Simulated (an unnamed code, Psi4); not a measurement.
# The cost of calculations on SnH4S

SnH4S has 6 atoms, and is taken here as neutral and with spin multiplicity 3, which need not be its ground state.

Neighbour distances: Sn–S 2.43 Å, Sn–H 1.71 to 1.72 Å, S–H 1.35 Å. Single points, run with the unnamed code. Settings: def2-TZVP (111 functions); unrestricted; no search from other starts; core potential. Each one ran with 4 threads of an Arm Neoverse V1.

| Method | Energy (hartree) | Wall time | Notes |
| --- | --- | --- | --- |
| PBE-D4 | −614.55756 | 1.5 s | started from an earlier run |
| r²SCAN-D4 | −614.78469 | 3.1 s | started from an earlier run |
| PBE0-D4 | −614.59712 | 1.6 s |  |

No ratio to PBE-D4 is drawn for r²SCAN-D4 or PBE0-D4, because of different settings or a start from an earlier run.

Another geometry was used too. Neighbour distances: Sn–S 2.39 Å, Sn–H 1.66 to 1.68 Å, S–H 1.32 Å. Single point, computed with Psi4 1.11. Settings: def2-TZVPD (138 functions); unrestricted; density fitting; core potential; density fitting for correlation. PWPB95 (9 frozen orbitals) result: energy −614.48952 hartree.

The PWPB95/def2-TZVPD run was launched with `psi4 calc.inp calc.out -n 1`.

Each time is the wall time of a single run on a host shared with other jobs, which makes it rough. The unnamed code was a development build of December 2026, and later builds may differ in speed. The results hold for the settings shown, and need not be converged.
